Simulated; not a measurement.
# Timings for BSiNH: PBE, CCSD(T) and more

BSiNH has 4 atoms, and is taken here with a charge of +1 and with spin multiplicity 3, which need not be its ground state. A run at the CCSD(T)/def2-QZVPP level (214 basis functions) needed 94 s, on 4 threads of an Arm Neoverse V1.

Neighbour distances: Si–N 1.71 Å, B–N 1.26 Å, Si–H 1.53 Å. Single points, computed with an electronic-structure code.

| Method | Basis | Energy (hartree) | Correlation energy (hartree) | Wall time | Hardware | Notes |
| --- | --- | --- | --- | --- | --- | --- |
| PBE | cc-pVDZ (51 functions) | −369.02237 | – | 1.4 s | 1 thread, Arm Neoverse V1 | unrestricted |
| r²SCAN | cc-pVDZ (51 functions) | −369.20416 | – | 3.6 s | 1 thread, Arm Neoverse V1 | unrestricted |
| HF | cc-pVDZ (51 functions) | −368.29020 | – | 1.2 s | 1 thread, Arm Neoverse V1 | unrestricted |
| B3LYP | cc-pVDZ (51 functions) | −369.29645 | – | 1.8 s | 1 thread, Arm Neoverse V1 | unrestricted |
| HSE06 | cc-pVDZ (51 functions) | −369.04045 | – | 2.1 s | 1 thread, Arm Neoverse V1 | unrestricted |
| ωB97M-V | cc-pVDZ (51 functions) | −369.22781 | – | 8.5 s | 1 thread, Arm Neoverse V1 | unrestricted |
| B2PLYP | cc-pVDZ (51 functions) | −369.07331 | – | 3.0 s | 1 thread, Arm Neoverse V1 | 7 frozen orbitals; unrestricted |
| RPA@PBE | cc-pVDZ (51 functions) | −368.72246 | −0.46328 | 2.1 s | 1 thread, Arm Neoverse V1 | 7 frozen orbitals; unrestricted |
| SC-NEVPT2(10,10) | cc-pVDZ (51 functions) | −368.53783 | – | 20 s | 1 thread, Arm Neoverse V1 | frozen core; restricted open-shell |
| CCSD(T) | cc-pVDZ (51 functions) | −368.58570 | −0.29550 | 11 s | 1 thread, Arm Neoverse V1 | 7 frozen orbitals; unrestricted |
| CCSD(T) | def2-TZVPP (118 functions) | −368.68307 | −0.35471 | 17 s | 1 × NVIDIA H100 + 2 threads, AMD EPYC 7R13 (Zen 3) | 7 frozen orbitals; unrestricted |
| CCSD(T) | def2-QZVPP (214 functions) | −368.71660 | −0.37621 | 94 s | 4 threads, Arm Neoverse V1 | 7 frozen orbitals; unrestricted |
| CCSDT(Q) | cc-pVDZ (51 functions) | −368.58831 | −0.29811 | 65 s | 1 thread, Arm Neoverse V1 | 7 frozen orbitals; unrestricted |

No ratio to PBE/cc-pVDZ is drawn for the higher levels, because of different hardware or settings or searches for a lower state. CCSDT(Q)/cc-pVDZ lies 2.61 millihartree below CCSD(T)/cc-pVDZ.

The CCSD(T)/def2-QZVPP run was launched with `dft run in.yaml --threads 4 --pin off --events-out ev --progress --plain --max-ram 9574MiB`.

Times are wall-clock times, each measured once on a shared host, where other jobs can slow it. Other jobs may have used the GPU too. The program was a development build of December 2026, and later builds may differ in speed. Unless noted, its times include a search for a lower state from other starts. Results belong to these settings; their convergence is not shown here.
